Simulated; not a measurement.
In2H6O6: results and run times by method

In2H6O6 has 14 atoms, and is taken here as neutral and with spin multiplicity 3, which need not be its ground state. A run at the PBE0-D4/def2-TZVP level (322 basis functions) finished in 12 s, on 4 threads of an AMD EPYC 9R45 (Zen 5). Every run below took under a minute.

Neighbour distances include: In–In 3.36 Å, In–O 2.00 to 2.37 Å, O–O 1.41 to 1.43 Å, In–H 1.69 to 1.70 Å. Single points, computed with an electronic-structure code. Settings: def2-TZVP (322 functions); unrestricted; no search from other starts; core potential. Hardware for each run: 4 threads of an AMD EPYC 9R45 (Zen 5).

Method     Energy (hartree)  Wall time  Notes
PBE-D4     −834.79907        6.0 s      started from an earlier run
r²SCAN-D4  −835.17540        9.5 s      started from an earlier run
PBE0-D4    −834.74824        12 s

No ratio to PBE-D4 is drawn for r²SCAN-D4 or PBE0-D4, because of different settings or a start from an earlier run.

The PBE0-D4 run was launched with:
    dft run in.yaml --threads 4 --pin off --events-out ev --progress --plain --max-ram 4787MiB

Times are wall-clock times, each measured once on a shared host, where other jobs can slow it. The program was a development build of December 2026, and later builds may differ in speed. Results belong to these settings; their convergence is not shown here.
